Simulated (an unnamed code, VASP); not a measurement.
What PBE and r²SCAN cost for TaTl3P2

The system is a crystal of composition TaTl3P2. A run at the r²SCAN level (6 atoms, 6×6×6 k mesh) needed 10 min in VASP, with 1 MPI rank on an Intel Xeon.

Starting cell: 6 atoms, space group P4/mmm, edges of 5.678, 5.678 and 4.795 Å, angles of 90°, 25.76 Å³ per atom. Relaxation of cell and atoms, computed with the unnamed code. Settings: plane waves to 420 eV with PAW; a 3×3×4 k mesh; no spin polarisation; PBE. Result: relaxed volume 30.16 Å³/atom, no gap.

Another cell: 6 atoms, space group P4/mmm, edges of 5.001, 5.001 and 6.363 Å, angles of 90°, 26.52 Å³ per atom. Single point with forces and stress, run with VASP 6.6.1. Settings: plane waves to 550 eV with PAW (P, Ta_pv, Tl_d); a 6×6×6 k mesh; no spin polarisation. r²SCAN took 10 min with 1 MPI rank on an Intel Xeon. Result: no gap, pressure −0.9 GPa.

The time of r²SCAN includes a first step with PBE, which took 2.8 min.

Each step of the r²SCAN run was launched with:
    mpirun -np 1 vasp_std > vasp.out

Times are wall-clock times, each measured once on a host shared with other jobs, which makes it rough. Results belong to these settings; their convergence is not shown here.
